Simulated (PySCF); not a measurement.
# The cost of calculations on C2H9ClOSi2

C2H9ClOSi2 (SMILES C[SiH2]O[SiH2]CCl) has 15 atoms, and is taken here as neutral and with spin multiplicity 1. A TDDFT calculation at the PBE0/def2-SVPD level (210 basis functions) took 40 s in PySCF, on 1 thread of an Arm Neoverse V1. Every run below took under a minute.

Neighbour distances include: C–Cl 1.78 Å, Si–O 1.61 to 1.64 Å, Si–C 1.89 to 1.91 Å, Si–H 1.46 Å. TDDFT calculation with polarisability and fields on a grid, computed with PySCF 2.14.0 (with in-house routines). Settings: def2-SVPD (210 functions); density fitting. PBE0 (6 singlets) took 40 s on 1 thread of an Arm Neoverse V1. Result: lowest singlet excitation 6.60 eV, HOMO–LUMO gap 8.03 eV.

Another geometry was used too. Neighbour distances include: C–Cl 1.80 Å, Si–O 1.65 to 1.67 Å, Si–C 1.87 to 1.89 Å, Si–H 1.49 Å. TDDFT calculation with polarisability, run with PySCF 2.14.0 (with in-house routines). Settings: def2-SVPD (210 functions); density fitting; continuum solvent, benzene. CAM-B3LYP (6 singlets) took 58 s on 1 thread of an Arm Neoverse N1. Result: lowest singlet excitation 6.73 eV, HOMO–LUMO gap 10.38 eV.

Each time is the wall time of a single run on a host shared with other jobs, which makes it rough. Results belong to these settings; their convergence is not shown here.
